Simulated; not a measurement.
# Timings for NbN3H5F: ωB97X-V and PBE0

NbN3H5F has 10 atoms, and is taken here with a charge of +1 and with spin multiplicity 2. A run at the PBE0/def2-TZVPD level (236 basis functions) took 27 s, on 2 threads of an Arm Neoverse V1. Every run below took under a minute.

Neighbour distances: Nb–F 1.90 Å, Nb–N 1.74 to 1.97 Å, N–H 1.01 to 1.02 Å. Single point, computed with an electronic-structure code. Settings: def2-TZVPD (236 functions); unrestricted; core potential. PBE0 took 27 s on 2 threads of an Arm Neoverse V1. Result: energy −323.73923 hartree.

Another geometry was used too. Neighbour distances: Nb–F 2.40 Å, Nb–N 1.61 to 2.09 Å, N–H 0.85 to 1.10 Å. The geometry need not be a minimum. Single point, computed with an electronic-structure code. Settings: def2-SVP (112 functions); restricted open-shell; core potential. ωB97X-V took 18 s on 4 threads of an Arm Neoverse V1. Result: energy −323.38740 hartree.

The PBE0/def2-TZVPD run was launched with `dft run input.yaml --threads 2 --pin off --max-ram 5220MiB --events-out events.jsonl --progress --plain --runs-dir runs`.

Times are wall-clock times, each measured once on a host shared with other jobs, which makes it rough. The program was a development build of December 2026, and later builds may differ in speed. Unless noted, its times include a search for a lower state from other starts. The results hold for the settings shown, and need not be converged.
